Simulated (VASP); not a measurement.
# Timings for LaRe: PBE, r²SCAN and more

The system is a crystal of composition LaRe. A run at the r²SCAN level (2 atoms, 10×10×10 k mesh) needed 86 s in VASP, with 1 MPI rank on an Intel Xeon 6975P-C (Granite Rapids). Every run below took under five minutes.

Cell: 2 atoms, space group Pm-3m, edges of 3.584 Å, angles of 90°, 23.01 Å³ per atom. Single points, run with VASP 6.6.1. Settings: plane waves to 520 eV with PAW (La, Re); a 10×10×10 k mesh; no spin polarisation.

| Method | Gap (eV) | Pressure (GPa) | Wall time | Hardware |
| --- | --- | --- | --- | --- |
| PBE | none | −0.1 | 55 s | 1 MPI rank, Intel Xeon Platinum 8375C (Ice Lake) |
| PBEsol | none | −5.0 | 2.3 min | 1 MPI rank, Intel Xeon Platinum 8375C (Ice Lake) |
| r²SCAN | none | −1.0 | 86 s | 1 MPI rank, Intel Xeon 6975P-C (Granite Rapids) |

No ratio to PBE is drawn for r²SCAN, since the runs differ in hardware and settings. The time of r²SCAN includes a first step with PBE, which took 19 s. A busy host probably lengthened the run of r²SCAN.

Each step of the r²SCAN run was launched with `mpirun -np 1 vasp_std > vasp.out`.

Each time is the wall time of a single run on a host shared with other jobs, which makes it rough. The results hold for the settings shown, and need not be converged.
